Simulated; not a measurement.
What PBE and RPA@PBE cost for C3H9S3Tm

C3H9S3Tm has 16 atoms, and is taken here as neutral and with spin multiplicity 3, which need not be its ground state. A run at the RPA@PBE/def2-SVP level (222 basis functions) finished in 53 s, on 4 threads of an Arm Neoverse V1, building on an earlier run. Every run below took under ten minutes.

Neighbour distances include: Tm–S 2.55 to 2.57 Å, Tm–C 2.87 to 3.03 Å, C–S 1.84 Å, Tm–H 2.40 to 2.60 Å. Single points, run with an electronic-structure code. Settings: no search from other starts; core potential. Hardware for each run: 4 threads of an Arm Neoverse V1.

Method     Basis                      Energy (hartree)  Correlation energy (hartree)  Wall time  Notes
PBE-D4     def2-SVP (222 functions)   −2399.19563       –                             43 s       unrestricted; started from an earlier run
r²SCAN-D4  def2-TZVP (354 functions)  −2399.64648       –                             6.5 min    unrestricted; started from an earlier run
HF         def2-TZVP (354 functions)  −2393.89854       –                             4.2 min    restricted open-shell
HSE06-D4   def2-TZVP (354 functions)  −2399.56694       –                             7.4 min    unrestricted; started from an earlier run
PBE0-D4    def2-SVP (222 functions)   −2399.00217       –                             2.1 min    unrestricted; started from an earlier run
MP2        def2-SVP (222 functions)   −2395.52122       −1.98493                      70 s       22 frozen orbitals; unrestricted; started from an earlier run
RPA@PBE    def2-SVP (222 functions)   −2396.21083       −2.97671                      53 s       22 frozen orbitals; unrestricted; started from an earlier run

No ratio to PBE-D4/def2-SVP is drawn for the higher levels, because of different settings or a start from an earlier run.

The RPA@PBE/def2-SVP run was launched with:
    dft run in.yaml --threads 4 --pin off --events-out ev --progress --plain --max-ram 9574MiB

Times are wall-clock times, each measured once on a host shared with other jobs, which makes it rough. The program was a development build of December 2026, and later builds may differ in speed. The results hold for the settings shown, and need not be converged.
